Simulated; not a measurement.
# Timings for C24H10S8: PBE, PBE0 and more

C24H10S8 has 42 atoms, and is taken here with a charge of −1 and with spin multiplicity 2. A run at the PBE0-D4/def2-SVP level (530 basis functions) took 18 s, on one NVIDIA H100 GPU and 2 threads of an AMD EPYC 7R13 (Zen 3).

Neighbour distances: C–S 1.73 to 1.76 Å, C–C 1.38 to 1.44 Å, C–H 1.09 Å. Single points, run with an electronic-structure code. Settings: def2-SVP (530 functions); unrestricted; no search from other starts; density fitting. Each one ran with one NVIDIA H100 GPU and 2 threads of an AMD EPYC 7R13 (Zen 3).

| Method | Energy (hartree) | Wall time | Notes |
| --- | --- | --- | --- |
| PBE-D4 | −4102.12805 | 17 s | started from an earlier run |
| LC-ωPBE | −4102.84169 | 12 s | started from an earlier run |
| PBE0-D4 | −4102.41618 | 18 s |  |

No ratio to PBE-D4 is drawn for LC-ωPBE or PBE0-D4, because of different settings or a start from an earlier run. ⟨S²⟩ of the unrestricted determinant reaches 0.98, against 0.75 for a pure spin state. A busy host probably lengthened the runs of PBE-D4 and PBE0-D4.

The PBE0-D4 run was launched with `dft run in.yaml --threads 2 --pin off --events-out ev --progress --plain --max-ram 32768MiB --backend cuda --devices 0, --max-vram 18GiB`.

Each time is the wall time of a single run on a host shared with other jobs, which makes it rough. Other jobs may have used the GPU too. The program was a development build of December 2026, and later builds may differ in speed. Results belong to these settings; their convergence is not shown here.
